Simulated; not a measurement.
# NiSi31: results and run times by method

The system is a supercell of composition NiSi31 with a charge of −1 per cell. A run at the HSE06 level (32 atoms, 1×1×1 shifted k mesh) finished in 54 s, on 8 threads of an Intel Xeon 6975P-C (Granite Rapids), building on an earlier run. Every run below took under a minute.

Cell: 32 atoms, edges of 9.474 Å, angles of 109.5°, 20.46 Å³ per atom. Single points with forces, computed with an electronic-structure code. Settings: a 1×1×1 shifted k mesh; spin-polarised; total moment held. Hardware for each run: 8 threads of an Intel Xeon 6975P-C (Granite Rapids).

| Method | Basis | Gap (eV) | Largest force (eV/Å) | Net moment (μB) | Wall time | Notes |
| --- | --- | --- | --- | --- | --- | --- |
| LDA | PAW (an earlier set), 420 eV | 0.15 | 0.226 | 1.00 | 3.3 s |  |
| PBE | PAW (an earlier set), 550 eV | 0.23 | 0.030 | 1.00 | 4.4 s |  |
| r²SCAN | PAW (an earlier set), 500 eV | 0.37 | 0.042 | 1.00 | 9.0 s |  |
| HSE06 | PAW (an earlier set), 420 eV | – | 0.127 | – | 54 s | started from an earlier run; also populations, field gradients and analysis of states |

No ratio to PBE is drawn for r²SCAN or HSE06, since the runs differ in settings. At one k point in this cell, the results of HSE06 may be off.

The HSE06 run was launched with `dft run input.yaml --threads 8 --pin off --max-ram 18841MiB --backend cpu --events-out ev --progress --plain --runs-dir out`.

Each time is the wall time of a single run on a shared host, where other jobs can slow it. The program was a development build of December 2026, and later builds may differ in speed. With spin, its times can include a search for a lower state. Gaps lie between the cell's highest filled and lowest empty level on the k mesh. The 1×1×1 mesh is coarse, and a denser one would cost more. Some runs may not have reached the lowest state. Results belong to these settings; their convergence is not shown here.
